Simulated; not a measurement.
# The cost of calculations on C4H5GeNOS

C4H5GeNOS (SMILES O=Cc1n[c]([GeH3])cs1) has 13 atoms, and is taken here as neutral and with spin multiplicity 1. A run at the CCSD(T)/def2-SVP level (159 basis functions) took 2.4 min, on 2 threads of an Intel Xeon at 2.5 GHz (Skylake/Cascade Lake).

Neighbour distances include: Ge–C 1.96 Å, C–S 1.72 to 1.75 Å, C–O 1.21 Å, C–N 1.31 to 1.37 Å. Single points, computed with an electronic-structure code. Each one ran with 2 threads of an Intel Xeon at 2.5 GHz (Skylake/Cascade Lake).
- MP2 (def2-TZVPP, 346 functions; 20 frozen orbitals): 54 s; energy −2758.16373 hartree, correlation energy −1.48704 hartree
- CCSD(T) (def2-SVP, 159 functions; 20 frozen orbitals): 2.4 min; energy −2757.25547 hartree, correlation energy −1.30912 hartree

No ratio is drawn from the two times, since the runs differ in settings.

Another geometry was used too. Neighbour distances include: Ge–C 1.94 Å, C–S 1.71 to 1.75 Å, C–O 1.20 Å, C–N 1.30 to 1.34 Å. Single point, run with an electronic-structure code. Settings: def2-SVP (159 functions); no search from other starts. r²SCAN-D4 took 8.1 s on 2 threads of an Intel Xeon at 2.5 GHz (Skylake/Cascade Lake). Result: energy −2759.79555 hartree, HOMO–LUMO gap 3.23 eV.

The CCSD(T)/def2-SVP run was launched with `dft run input.yaml --threads 2 --pin off --max-ram 5220MiB --events-out events.jsonl --progress --plain --runs-dir runs`.

Each time is the wall time of a single run on a shared host, where other jobs can slow it. The times of the program are those of a development build of December 2026. Unless noted, its times include a search for a lower state from other starts. The results hold for the settings shown, and need not be converged.
